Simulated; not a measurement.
# What PBE and CCSD(T) cost for C2H6ClCuS

C2H6ClCuS has 11 atoms, and is taken here with a charge of +1 and with spin multiplicity 2. A run at the CCSD(T)/def2-TZVPP level (294 basis functions) took 1.9 min, on one NVIDIA H100 GPU and 1 thread of an AMD EPYC 7R13 (Zen 3).

Neighbour distances: Cu–Cl 2.10 Å, Cu–S 2.20 Å, C–S 1.81 Å, C–H 1.10 Å. The geometry need not be a minimum. Single points, computed with an electronic-structure code. Settings: unrestricted. Hardware for each run: one NVIDIA H100 GPU and 1 thread of an AMD EPYC 7R13 (Zen 3).

| Method | Basis | Energy (hartree) | Correlation energy (hartree) | Wall time | Notes |
| --- | --- | --- | --- | --- | --- |
| PBE | def2-TZVP (217 functions) | −2577.85728 | – | 6.0 s |  |
| r²SCAN | def2-TZVP (217 functions) | −2578.45156 | – | 9.0 s |  |
| B3LYP | def2-TZVP (217 functions) | −2578.64766 | – | 4.3 s |  |
| PBE0 | def2-TZVP (217 functions) | −2577.92612 | – | 5.0 s |  |
| ωB97M-V | def2-TZVP (217 functions) | −2578.36428 | – | 15 s |  |
| B2PLYP | def2-TZVP (217 functions) | −2577.89184 | – | 13 s | 21 frozen orbitals |
| MP2 | def2-QZVPP (534 functions) | −2576.35797 | −1.20095 | 16 s | 21 frozen orbitals |
| CCSD(T) | def2-TZVPP (294 functions) | −2576.28665 | −1.26225 | 1.9 min | 21 frozen orbitals |

No ratio to PBE/def2-TZVP is drawn for the higher levels, because of different settings or searches for a lower state. The T1 diagnostic reaches 0.050, so coupled cluster is less dependable here than usual.

The CCSD(T)/def2-TZVPP run was launched with `dft run in.yaml --threads 1 --pin off --events-out ev --progress --plain --max-ram 16896MiB --backend cuda --devices 0, --max-vram 18GiB`.

Times are wall-clock times, each measured once on a host shared with other jobs, which makes it rough. Other jobs may have used the GPU too. The program was a development build of December 2026, and later builds may differ in speed. Unless noted, its times include a search for a lower state from other starts. Results belong to these settings; their convergence is not shown here.
